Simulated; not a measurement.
The cost of calculations on Si2IF

Si2IF has 4 atoms, and is taken here as neutral and with spin multiplicity 1. A run at the CCSD(T)/def2-TZVPP level (165 basis functions) finished in 77 s, on 2 threads of an Arm Neoverse V1. Every run below took under five minutes.

Neighbour distances: Si–I 2.50 Å, I–F 2.05 Å, Si–Si 2.33 Å. Single points, computed with an electronic-structure code. Settings: def2-TZVPP (165 functions); core potential. Hardware for each run: 2 threads of an Arm Neoverse V1.

Method     Energy (hartree)  Correlation energy (hartree)  HOMO–LUMO gap (eV)  Wall time  Notes
PBE-D4     −976.13198        –                             –                   3.0 s
r²SCAN-D4  −976.52639        –                             –                   5.5 s
B3LYP-D4   −976.64102        –                             –                   3.2 s
PBE0-D4    −976.18408        –                             3.10                3.7 s
ωB97M-V    −976.42028        –                             –                   14 s
CCSD(T)    −974.87893        −1.00317                      –                   77 s       15 frozen orbitals

With matching settings and hardware, r²SCAN-D4 took about 1.9 times as long as PBE-D4, ωB97M-V about 4.6 times and CCSD(T) about 26 times.

The CCSD(T) run was launched with:
    dft run in.yaml --threads 2 --pin off --events-out ev --progress --plain --max-ram 4352MiB

Each time is the wall time of a single run on a host shared with other jobs, which makes it rough. The program was a development build of December 2026, and later builds may differ in speed. Unless noted, its times include a search for a lower state from other starts. The results hold for the settings shown, and need not be converged.
